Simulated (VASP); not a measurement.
# Sc3SnC at 3 levels of theory: results, times and hardware

The system is a crystal of composition Sc3SnC. A run at the r²SCAN level (5 atoms, 5×5×5 k mesh) finished in 4.6 min in VASP, with 1 MPI rank on an AMD EPYC 7R13 (Zen 3).

Cell: 5 atoms, space group Pm-3m, edges of 4.530 Å, angles of 90°, 18.60 Å³ per atom. Single points, computed with VASP 6.6.1. Settings: no spin polarisation.
- PBE (plane waves to 520 eV with PAW (C, Sc_sv, Sn_d); 6×6×6 mesh): 77 s with 1 MPI rank on an Intel Xeon Platinum 8488C (Sapphire Rapids); no gap, pressure 0.3 GPa
- PBEsol (plane waves to 600 eV with PAW (C, Sc_sv, Sn_d); 8×8×8 mesh; also fields on a grid): 71 s with 1 MPI rank on an Intel Xeon; no gap, pressure −3.1 GPa
- r²SCAN (plane waves to 520 eV with PAW (C, Sc_sv, Sn_d); 5×5×5 mesh; also fields on a grid): 4.6 min with 1 MPI rank on an AMD EPYC 7R13 (Zen 3); no gap, pressure 0.0 GPa

No ratio to PBE is drawn for r²SCAN, since the runs differ in hardware and settings. The time of r²SCAN includes a first step with PBE, which took 56 s. A busy host probably lengthened the run of r²SCAN.

Each step of the r²SCAN run was launched with `mpirun -np 1 vasp_std > vasp.out`.

Each time is the wall time of a single run on a shared host, where other jobs can slow it. The results hold for the settings shown, and need not be converged.
